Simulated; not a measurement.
# C2H6GeSn: results and run times by method

C2H6GeSn (SMILES [GeH3][C]#[C][SnH3]) has 10 atoms, and is taken here as neutral and with spin multiplicity 3, which need not be its ground state. A run at the RPA@HF/def2-TZVPD level (238 basis functions) needed 3.5 min, on 4 threads of an Arm Neoverse V2.

Neighbour distances include: Sn–C 2.08 Å, Ge–C 1.90 Å, C–C 1.21 Å, Sn–H 1.70 Å. Single points, run with an electronic-structure code. Settings: unrestricted. Each run used 4 threads of an Arm Neoverse V2.

| Method | Basis | Energy (hartree) | Correlation energy (hartree) | Dipole (D) | Wall time | Notes |
| --- | --- | --- | --- | --- | --- | --- |
| B97 | def2-mTZVP (128 functions) | −2370.75143 | – | 0.14 | 2.6 min | core potential; also forces |
| MP2 | x2c-TZVPPall (254 functions) | −8350.75894 | −0.86194 | – | 5.1 min | 29 frozen orbitals; also forces |
| RPA@HF | def2-TZVPD (238 functions) | −2385.89376 | −0.95662 | – | 3.5 min | 15 frozen orbitals; scalar-relativistic; core potential |

No ratio to B97/def2-mTZVP is drawn for MP2/x2c-TZVPPall or RPA@HF/def2-TZVPD, since the runs differ in settings.

The RPA@HF/def2-TZVPD run was launched with `dft run in.yaml --threads 4 --pin off --events-out ev --progress --plain --max-ram 10444MiB`.

Times are wall-clock times, each measured once on a shared host, where other jobs can slow it. The times of the program are those of a development build of December 2026. Unless noted, its times include a search for a lower state from other starts. The results hold for the settings shown, and need not be converged.
